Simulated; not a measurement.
# What LDA and CCSD(T) cost for CHNS3

CHNS3 (SMILES N=c1sss1) has 6 atoms, and is taken here as neutral and with spin multiplicity 1. A run at the CCSD(T)/def2-TZVPP level (202 basis functions) needed 74 s, on 2 threads of an Arm Neoverse V2.

Neighbour distances: S–S 2.09 to 2.10 Å, C–S 1.76 to 1.77 Å, C–N 1.25 Å, N–H 1.02 Å. Single points, computed with an electronic-structure code. Hardware for each run: 2 threads of an Arm Neoverse V2.

| Method | Basis | Energy (hartree) | Correlation energy (hartree) | HOMO–LUMO gap (eV) | Dipole (D) | Wall time | Notes |
| --- | --- | --- | --- | --- | --- | --- | --- |
| LDA | def2-TZVPP (202 functions) | −1283.21952 | – | 1.68 | – | 1.5 s |  |
| BLYP-D4 | def2-TZVPP (202 functions) | −1288.08415 | – | 1.76 | – | 2.4 s |  |
| B97M-V | def2-TZVPP (202 functions) | −1287.77226 | – | 2.26 | – | 9.5 s |  |
| r²SCAN-D4 | def2-TZVPP (202 functions) | −1287.95851 | – | 2.08 | 1.38 | 6.0 s | also forces |
| CAM-B3LYP-D4 | def2-TZVPP (202 functions) | −1288.07074 | – | 6.23 | – | 4.4 s |  |
| HSE06-D4 | def2-TZVPP (202 functions) | −1287.54655 | – | 3.05 | – | 4.2 s |  |
| PBE0-D4 | def2-TZVPP (202 functions) | −1287.57277 | – | 3.83 | – | 3.9 s |  |
| PBE-QIDH | def2-TZVPP (202 functions) | −1287.28430 | – | – | – | 7.0 s | 17 frozen orbitals |
| MP2 | def2-QZVPP (354 functions) | −1286.49478 | −0.93634 | – | – | 18 s | 17 frozen orbitals |
| RPA@PBE | def2-TZVPP (202 functions) | −1286.84013 | −1.39213 | – | – | 5.5 s | 17 frozen orbitals |
| CCSD(T) | def2-TZVPP (202 functions) | −1286.47225 | −0.95154 | – | – | 74 s | 17 frozen orbitals |

At the same numerical settings on the same kind of machine, PBE-QIDH/def2-TZVPP took about 4.7 times as long as LDA/def2-TZVPP, RPA@PBE/def2-TZVPP about 3.7 times and CCSD(T)/def2-TZVPP about 49 times. No ratio to LDA/def2-TZVPP is drawn for r²SCAN-D4/def2-TZVPP or MP2/def2-QZVPP, since the runs differ in settings.

The CCSD(T)/def2-TZVPP run was launched with `dft run in.yaml --threads 2 --pin off --events-out ev --progress --plain --max-ram 4352MiB`.

Each time is the wall time of a single run on a shared host, where other jobs can slow it. The program was a development build of December 2026, and later builds may differ in speed. Unless noted, its times include a search for a lower state from other starts. Results belong to these settings; their convergence is not shown here.
